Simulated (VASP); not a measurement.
# SrSi23O47 at 2 levels of theory: results, times and hardware

The system is a supercell of composition SrSi23O47 with a charge of +1 per cell. A run at the r²SCAN level (71 atoms, 1×1×1 k mesh) finished in 16 min in VASP, with 4 MPI ranks on an Intel Xeon Platinum 8375C (Ice Lake).

Cell: 71 atoms, edges of 10.042, 10.042 and 11.019 Å, angles of 90°, 90° and 120°, 13.55 Å³ per atom. Single points with forces, stress and populations, computed with VASP 6.6.1. Settings: a 1×1×1 k mesh; spin-polarised; total moment held.
- PBE (plane waves to 520 eV with PAW (O, Si, Sr_sv)): 26 min with 1 MPI rank on an Intel Xeon Platinum 8375C (Ice Lake); largest force 0.108 eV/Å, net moment 1.00 μB
- r²SCAN (plane waves to 580 eV with PAW (O, Si, Sr_sv)): 16 min with 4 MPI ranks on an Intel Xeon Platinum 8375C (Ice Lake); largest force 0.532 eV/Å, net moment 1.00 μB
- r²SCAN (plane waves to 580 eV with PAW (O, Si, Sr_sv)): 29 min on one NVIDIA H100 GPU and 4 MPI ranks on an AMD EPYC 7R13 (Zen 3); largest force 0.532 eV/Å, net moment 1.00 μB

No ratio to PBE is drawn for r²SCAN (CPU) or r²SCAN (GPU), since the runs differ in hardware and settings. The times of r²SCAN (CPU) and r²SCAN (GPU) include a first step with PBE, which took 5.6 min and 15 min. A busy host probably lengthened the run of r²SCAN (GPU).

Each step of the r²SCAN (CPU) run was launched with `mpirun -np 4 vasp_gam > vasp.out`.

Each time is the wall time of a single run on a host shared with other jobs, which makes it rough. Other jobs may have used the GPU too. The 1×1×1 mesh is coarse, and a denser one would cost more. The results hold for the settings shown, and need not be converged.
